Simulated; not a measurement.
# How long does RPA@PBE take for ScB?

ScB has 2 atoms, and is taken here as neutral and with spin multiplicity 5, which need not be its ground state. A run at the RPA@PBE/def2-SVP level (45 basis functions) took 16 s, on 1 thread of an Arm Neoverse V1.

Neighbour distances: Sc–B 2.07 Å. Single points, computed with an electronic-structure code. Settings: def2-SVP (45 functions); unrestricted. Each one ran with 1 thread of an Arm Neoverse V1.

| Method | Energy (hartree) | Correlation energy (hartree) | Wall time | Notes |
| --- | --- | --- | --- | --- |
| LDA | −782.99995 | – | 4.4 s |  |
| PBE | −784.96617 | – | 12 s |  |
| r²SCAN | −785.17766 | – | 28 s |  |
| HF | −784.15397 | – | 2.8 s |  |
| B3LYP | −785.23904 | – | 2.9 s |  |
| PBE0 | −784.99725 | – | 3.1 s |  |
| ωB97M-V | −785.15515 | – | 17 s |  |
| B2PLYP | −784.94961 | – | 16 s | 10 frozen orbitals |
| RPA@PBE | −784.35258 | −0.23019 | 16 s | 10 frozen orbitals |

No ratio to PBE is drawn for the higher levels, because of searches for a lower state.

The RPA@PBE run was launched with `dft run in.yaml --threads 1 --pin off --events-out ev --progress --plain --max-ram 2393MiB`.

Each time is the wall time of a single run on a host shared with other jobs, which makes it rough. The times of the program are those of a development build of December 2026. Unless noted, its times include a search for a lower state from other starts. The results hold for the settings shown, and need not be converged.
